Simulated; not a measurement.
What HF and B3LYP cost for SiNH3ClF3

SiNH3ClF3 has 9 atoms, and is taken here as neutral and with spin multiplicity 1. A geometry optimisation at the B3LYP/def2-SVP level (107 basis functions) needed 20 s, on 2 threads of an Intel Xeon Platinum 8175M (Skylake). Every run below took under a minute.

Neighbour distances at the start: Si–Cl 2.09 Å, Si–F 1.60 Å, N–H 1.02 Å. No bond of normal length joins SiClF3 and NH3, which come within 2.31 Å. Geometry optimisation, run with an electronic-structure code. Settings: def2-SVP (107 functions). B3LYP took 20 s on 2 threads of an Intel Xeon Platinum 8175M (Skylake). Result: energy −1105.52529 hartree, dipole 1.63 D.

Neighbour distances at the start: Si–Cl 2.09 Å, Si–F 1.57 to 1.58 Å, N–H 1.01 to 1.03 Å. No bond of normal length joins SiClF3 and NH3, which come within 2.58 Å. Geometry optimisation, run with an electronic-structure code. Settings: def2-SVP (107 functions). HF took 30 s on 2 threads of an Arm Neoverse V1. Result: energy −1102.67785 hartree, dipole 6.49 D.

The B3LYP run was launched with:
    dft run input.yaml --threads 2 --pin off --max-ram 3072MiB --backend cpu --events-out ev --progress --plain --runs-dir out

Each time is the wall time of a single run on a host shared with other jobs, which makes it rough. The program was a development build of December 2026, and later builds may differ in speed. Unless noted, its times include a search for a lower state from other starts. The results hold for the settings shown, and need not be converged.
